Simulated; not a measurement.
# SrC2 at 2 levels of theory: results, times and hardware

The system is a crystal of composition SrC2. A relaxation of cell and atoms at the r²SCAN level (3 atoms, 6×6×4 k mesh) took 32 s, on 1 thread of an Arm Neoverse V2. Every run below took under a minute.

Starting cell: 3 atoms, space group P6/mmm, edges of 3.744, 3.744 and 4.043 Å, angles of 90°, 90° and 120°, 16.36 Å³ per atom. Relaxations of cell and atoms, run with an electronic-structure code. Settings: a 6×6×4 k mesh; no spin polarisation.

| Method | Basis | Relaxed volume (Å³/atom) | Gap (eV) | Wall time | Hardware |
| --- | --- | --- | --- | --- | --- |
| PBE | PAW, 420 eV | 10.65 | none | 11 s | 1 thread, Arm Neoverse V1 |
| r²SCAN | PAW, 500 eV | 10.56 | none | 32 s | 1 thread, Arm Neoverse V2 |

No ratio is drawn from the two times, since the runs differ in hardware and settings.

The r²SCAN run was launched with `dft run input.yaml --threads 1 --pin off --max-ram 3072MiB --backend cpu --events-out ev --progress --plain --runs-dir out`.

Times are wall-clock times, each measured once on a shared host, where other jobs can slow it. The times of the program are those of a development build of December 2026. Results belong to these settings; their convergence is not shown here.
